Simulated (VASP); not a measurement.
# Timings for MgH2: PBE and HSE06

The system is MgH2 in a periodic box. A relaxation of the atoms at the HSE06 level (3 atoms, 1×1×1 k mesh) finished in 8.5 min in VASP, with 1 MPI rank on an Intel Xeon Platinum 8488C (Sapphire Rapids). Every run below took under ten minutes.

Starting cell: 3 atoms, edges of 12.000, 12.300 and 12.600 Å, angles of 90°. Relaxations of the atoms, computed with VASP 6.6.1. Settings: plane waves to 520 eV with PAW (H, Mg); a 1×1×1 k mesh; no spin polarisation.

| Method | Gap (eV) | Wall time | Hardware |
| --- | --- | --- | --- |
| PBE | 4.78 | 2.7 min | 1 MPI rank, Intel Xeon Platinum 8481C (Sapphire Rapids) |
| HSE06 | 5.81 | 8.5 min | 1 MPI rank, Intel Xeon Platinum 8488C (Sapphire Rapids) |

No cost ratio is given, since the runs differ in hardware and settings. From PBE to HSE06 the gap goes from 4.78 to 5.81 eV. The time of HSE06 includes a first step with PBE, which took 89 s.

Each step of the HSE06 run was launched with `mpirun -np 1 vasp_gam > vasp.out`.

Each time is the wall time of a single run on a shared host, where other jobs can slow it. Gaps lie between the cell's highest filled and lowest empty level on the k mesh. Results belong to these settings; their convergence is not shown here.
